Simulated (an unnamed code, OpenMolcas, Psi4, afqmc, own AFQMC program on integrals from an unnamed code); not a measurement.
# What PBE cost for CH4ClGe

CH4ClGe (SMILES [CH3][GeH][Cl]) has 7 atoms, and is taken here as neutral and with spin multiplicity 2. A run at the AFQMC/CISD/def2-TZVP level (140 basis functions) finished in afqmc, on one NVIDIA H100 GPU and 2 threads of an AMD EPYC 7R13 (Zen 3), building on an earlier run.

Neighbour distances: Ge–Cl 2.17 Å, Ge–C 1.96 Å, Ge–H 1.55 Å, C–H 1.09 Å. Single points, computed with the unnamed code. Settings: def2-SVP (84 functions); unrestricted. Each run used 1 thread of an Arm Neoverse V1.

| Method | Energy (hartree) | Correlation energy (hartree) | Wall time | Notes |
| --- | --- | --- | --- | --- |
| PBE | −2576.71897 | – | 9.0 s |  |
| revPBE | −2577.02859 | – | 8.7 s |  |
| r²SCAN | −2577.22798 | – | 22 s |  |
| HF | −2574.64492 | – | 3.6 s |  |
| B3LYP | −2577.34662 | – | 13 s |  |
| PBE0 | −2576.82389 | – | 15 s |  |
| ωB97M-V | −2577.11700 | – | 1.9 min |  |
| B2PLYP | −2576.70753 | – | 15 s | 15 frozen orbitals |
| MP2 | −2575.13462 | −0.48970 | 3.9 s | 15 frozen orbitals |
| RPA@PBE | −2575.39637 | −0.79018 | 17 s | 15 frozen orbitals |
| CCSD(T) | −2575.17871 | −0.53379 | 61 s | 15 frozen orbitals |

No ratio to PBE is drawn for the higher levels, because of different settings or searches for a lower state. MP2 gives 92 % of the correlation energy of CCSD(T).

Another geometry was used too. Neighbour distances: Ge–Cl 2.18 Å, Ge–C 1.96 Å, Ge–H 1.55 Å, C–H 1.10 Å. Single point, computed with afqmc (an in-house AFQMC program). Settings: def2-TZVP (140 functions); unrestricted; 19 correlated electrons; integrals made beforehand; AFQMC/CISD (phaseless, with the CISD trial state; statistical error 0.36 millihartree) on one NVIDIA H100 GPU and 2 threads of an AMD EPYC 7R13 (Zen 3). Result: energy −2575.63103 hartree.

Neighbour distances: Ge–Cl 2.17 Å, Ge–C 1.96 Å, Ge–H 1.55 Å, C–H 1.09 Å. Single points, run with Psi4 1.11. Settings: def2-SVP (84 functions); unrestricted.

| Method | Energy (hartree) | Correlation energy (hartree) | Dipole (D) | Hardware | Notes |
| --- | --- | --- | --- | --- | --- |
| PBE | −2576.71896 | – | 2.15 | 1 thread, Intel Xeon Platinum 8259CL (Cascade Lake) | also forces |
| r²SCAN | −2577.22770 | – | 2.34 | 1 thread, Intel Xeon Platinum 8259CL (Cascade Lake) | also forces |
| HF | −2574.64492 | – | 2.60 | 1 thread, Intel Xeon 6975P-C (Granite Rapids) | also forces |
| ωB97M-V | −2577.11700 | – | 2.30 | 1 thread, Intel Xeon 6975P-C (Granite Rapids) |  |
| DSD-PBEP86 | −2576.02097 | – | – | 1 thread, Intel Xeon 6975P-C (Granite Rapids) | 15 frozen orbitals; density fitting for correlation |
| MP2 | −2575.13462 | −0.48970 | – | 1 thread, Intel Xeon 6975P-C (Granite Rapids) | 15 frozen orbitals |
| MP3 | −2575.15434 | −0.50942 | – | 1 thread, Intel Xeon 6975P-C (Granite Rapids) | 15 frozen orbitals |
| CCSD | −2575.16488 | −0.51997 | – | 1 thread, Intel Xeon 6975P-C (Granite Rapids) | 15 frozen orbitals |

MP2 gives 94 % of the correlation energy of CCSD.

The geometry is the same as just above. Single points, computed with OpenMolcas 26.06. Settings: def2-SVP (84 functions). Hardware for each run: 1 thread of an Arm Neoverse V2.

| Method | Energy (hartree) | Dipole (D) | Notes |
| --- | --- | --- | --- |
| PBE | −2576.71896 | 2.15 | unrestricted; also forces |
| r²SCAN | −2577.22785 | 2.34 | unrestricted |
| HF | −2574.64492 | 2.60 | unrestricted; also forces |
| B3LYP | −2577.34662 | 2.22 | unrestricted; also forces |
| CCSD(T) | −2575.17870 | – | 15 frozen orbitals; restricted open-shell |

No ratio to PBE is drawn for r²SCAN, B3LYP or CCSD(T), because of different settings or possibly different loads on the hosts.

The AFQMC/CISD/def2-TZVP run was launched with `afqmc ham --method phaseless --trial cisd --walkers 800 --populations 20 --least-time 60 --time-step 0.005 --steps-per-block 50 --equilibration-blocks 28 --max-blocks 4000 --target-error 0.00026 --factor-cut 1e-05 --start spin_pure --seed 2344 --release-times 0.24,0.51,0.99,1.5 --release-step 0.03 --release-every 4 --taylor-order 6`.

Times are wall-clock times, each measured once on a shared host, where other jobs can slow it. The times of the unnamed code are those of a development build of December 2026. Unless noted, its times include a search for a lower state from other starts. Results belong to these settings; their convergence is not shown here.
